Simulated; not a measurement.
# CH3AlClFSe: results and run times by method

CH3AlClFSe has 8 atoms, and is taken here with a charge of +1 and with spin multiplicity 2. A run at the RPA@HF/def2-TZVPD level (250 basis functions) took 85 s, on 4 threads of an Arm Neoverse V1. Every run below took under five minutes.

Neighbour distances include: Al–Se 2.64 Å, C–Se 2.04 Å, C–Cl 1.76 Å, Al–F 1.65 Å. Single point, run with an electronic-structure code. Settings: cc-pVDZ (106 functions); unrestricted. SVWN5 took 2.2 s on 4 threads of an Arm Neoverse V1. Result: energy −3236.68376 hartree.

Another geometry was used too. Neighbour distances include: Al–Se 2.33 Å, C–Se 2.01 Å, C–Cl 2.05 Å, Al–F 1.67 Å. No bond of normal length joins CH2AlClFSe and H, which come within 1.40 Å. The geometry need not be a minimum. Single point, run with an electronic-structure code. Settings: def2-TZVPD (250 functions); unrestricted. RPA@HF (21 frozen orbitals) took 85 s on 4 threads of an Arm Neoverse V1. Result: energy −3240.98210 hartree, correlation energy −1.08627 hartree.

Another geometry was used too. Neighbour distances include: Al–Se 2.52 Å, C–Se 2.17 Å, C–Cl 1.57 Å, Al–F 2.16 Å. The geometry need not be a minimum. Single point with forces, computed with an electronic-structure code. Settings: 6-31G* (102 functions); restricted open-shell. r²SCAN0-D4 took 33 s on 4 threads of an Arm Neoverse V1. Result: energy −3242.96379 hartree.

The RPA@HF/def2-TZVPD run was launched with `dft run in.yaml --threads 4 --pin off --events-out ev --progress --plain --max-ram 10444MiB`.

Times are wall-clock times, each measured once on a host shared with other jobs, which makes it rough. The times of the program are those of a development build of December 2026. Unless noted, its times include a search for a lower state from other starts. The results hold for the settings shown, and need not be converged.
